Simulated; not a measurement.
# What HF and r²SCAN cost for CAlOZn

CAlOZn has 4 atoms, and is taken here as neutral and with spin multiplicity 2. A run at the r²SCAN-D4/def2-SVP level (77 basis functions) needed 8.1 s, on 1 thread of an Arm Neoverse V1. Every run below took under a minute.

Neighbour distances include: Zn–Al 2.51 Å, Zn–O 2.21 Å, Zn–C 2.06 Å, Al–O 1.60 Å. Single points, run with an electronic-structure code. Settings: unrestricted. Hardware for each run: 1 thread of an Arm Neoverse V1.

| Method | Basis | Energy (hartree) | Wall time | Notes |
| --- | --- | --- | --- | --- |
| r²SCAN-D4 | def2-SVP (77 functions) | −2134.46958 | 8.1 s | no search from other starts |
| HF | STO-3G (37 functions) | −2107.60608 | 15 s |  |

No ratio is drawn from the two times, since the runs differ in settings. ⟨S²⟩ of the unrestricted determinant reaches 3.34, against 0.75 for a pure spin state.

The r²SCAN-D4/def2-SVP run was launched with `dft run input.yaml --threads 1 --pin off --max-ram 2610MiB --events-out events.jsonl --progress --plain --runs-dir runs`.

Times are wall-clock times, each measured once on a host shared with other jobs, which makes it rough. The times of the program are those of a development build of December 2026. Unless noted, its times include a search for a lower state from other starts. The results hold for the settings shown, and need not be converged.
